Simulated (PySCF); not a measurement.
Timings for C3H11NOSi3: WP04 and PBE0

C3H11NOSi3 (SMILES CCO[SiH](C#N)[SiH2][SiH3]) has 19 atoms, and is taken here as neutral and with spin multiplicity 1. An NMR calculation at the PBE0/pcSseg-1 level (212 basis functions) took 35 s in PySCF, on 1 thread of an Arm Neoverse V2.

Neighbour distances include: Si–Si 2.33 to 2.35 Å, Si–O 1.66 Å, Si–C 1.87 Å, C–O 1.42 Å. NMR calculations, run with PySCF 2.14.0 (with in-house routines). Settings: pcSseg-1 (212 functions); density fitting. Hardware for each run: 1 thread of an Arm Neoverse V2.

Method  Mean C shielding (ppm)  Mean H shielding (ppm)  HOMO–LUMO gap (eV)  Wall time  Notes
PBE0    114.2                   28.07                   7.15                35 s       also field gradients
WP04    102.2                   28.70                   6.48                54 s

No cost ratio is given, since the runs differ in settings.

Times are wall-clock times, each measured once on a host shared with other jobs, which makes it rough. The results hold for the settings shown, and need not be converged.
